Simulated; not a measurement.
# The cost of calculations on C8H15ClN2

C8H15ClN2 has 26 atoms, and is taken here with a charge of −1 and with spin multiplicity 2. A run at the PBE0-D4/def2-TZVP level (437 basis functions) needed 51 s, on 4 threads of an Arm Neoverse V2. Every run below took under five minutes.

Neighbour distances: C–N 1.37 to 1.46 Å, C–C 1.37 to 1.53 Å, C–H 1.09 to 1.11 Å. No bond of normal length joins C8H15N2 and Cl, which come within 2.36 Å. Single points, computed with an electronic-structure code. Settings: def2-TZVP (437 functions); unrestricted; no search from other starts. Each one ran with 4 threads of an Arm Neoverse V2.
- PBE-D4 (started from an earlier run): 28 s; energy −882.98437 hartree
- HF (started from an earlier run): 2.8 min; energy −880.13581 hartree
- PBE0-D4: 51 s; energy −883.05814 hartree

No ratio to PBE-D4 is drawn for PBE0-D4, since the runs differ in settings. The highest filled level lies above zero in at least one run, where the extra charge is then held only by the finite basis.

The PBE0-D4 run was launched with `dft run in.yaml --threads 4 --pin off --events-out ev --progress --plain --max-ram 6963MiB`.

Each time is the wall time of a single run on a shared host, where other jobs can slow it. The program was a development build of December 2026, and later builds may differ in speed. Results belong to these settings; their convergence is not shown here.
